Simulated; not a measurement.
# How long does CCSDTQ take for GaSiN?

GaSiN has 3 atoms, and is taken here as neutral and with spin multiplicity 1. A run at the CCSDTQ/cc-pVDZ level (59 basis functions) finished in 21 s, on one NVIDIA H100 GPU and 2 threads of an AMD EPYC 7R13 (Zen 3).

Neighbour distances: Ga–Si 2.64 Å, Si–N 1.57 Å. Single points, computed with an electronic-structure code. Settings: cc-pVDZ (59 functions).

| Method | Energy (hartree) | Correlation energy (hartree) | Dipole (D) | Wall time | Hardware | Notes |
| --- | --- | --- | --- | --- | --- | --- |
| LDA | −2264.35381 | – | – | 3.3 s | 1 thread, AMD EPYC 7R13 (Zen 3) | unrestricted |
| PBE | −2268.48468 | – | – | 6.5 s | 1 thread, AMD EPYC 7R13 (Zen 3) | unrestricted |
| r²SCAN | −2268.89833 | – | 6.86 | 5.5 s | 1 thread, AMD EPYC 7R13 (Zen 3) | unrestricted; also forces |
| HF | −2266.51090 | – | – | 8.0 s | 1 thread, AMD EPYC 7R13 (Zen 3) | unrestricted |
| B3LYP | −2269.04170 | – | – | 3.3 s | 1 thread, AMD EPYC 7R13 (Zen 3) | unrestricted |
| PBE0 | −2268.52709 | – | 7.40 | 4.1 s | 1 thread, AMD EPYC 7R13 (Zen 3) | unrestricted; also forces |
| ωB97M-V | −2268.83314 | – | 8.01 | 13 s | 1 thread, AMD EPYC 7R13 (Zen 3) | unrestricted; also forces |
| B2PLYP | −2268.37904 | – | – | 14 s | 1 thread, AMD EPYC 7R13 (Zen 3) | 20 frozen orbitals; unrestricted |
| RPA@PBE | −2266.94820 | −0.51926 | – | 9.0 s | 1 thread, AMD EPYC 7R13 (Zen 3) | 20 frozen orbitals; unrestricted |
| CCSD(T) | −2266.83358 | −0.35894 | – | 4.4 s | 1 thread, AMD EPYC 7R13 (Zen 3) | 20 frozen orbitals; also forces |
| CCSDT(Q) | −2266.83818 | −0.36355 | – | 11 s | 1 thread, AMD EPYC 7R13 (Zen 3) | 20 frozen orbitals |
| CCSDTQ | −2266.83699 | −0.36235 | – | 21 s | 1 × NVIDIA H100 + 2 threads, AMD EPYC 7R13 (Zen 3) | 20 frozen orbitals |

No ratio to PBE is drawn for the higher levels, because of different hardware or settings or searches for a lower state. ⟨S²⟩ of the unrestricted determinant reaches 1.26, against 0.00 for a pure spin state. CCSDTQ lies 3.41 millihartree below CCSD(T).

The CCSDTQ run was launched with `dft run in.yaml --threads 2 --pin off --events-out ev --progress --plain --max-ram 24576MiB --backend cuda --devices 0, --max-vram 18GiB`.

Times are wall-clock times, each measured once on a shared host, where other jobs can slow it. Other jobs may have used the GPU too. The times of the program are those of a development build of December 2026. Unless noted, its times include a search for a lower state from other starts. The results hold for the settings shown, and need not be converged.
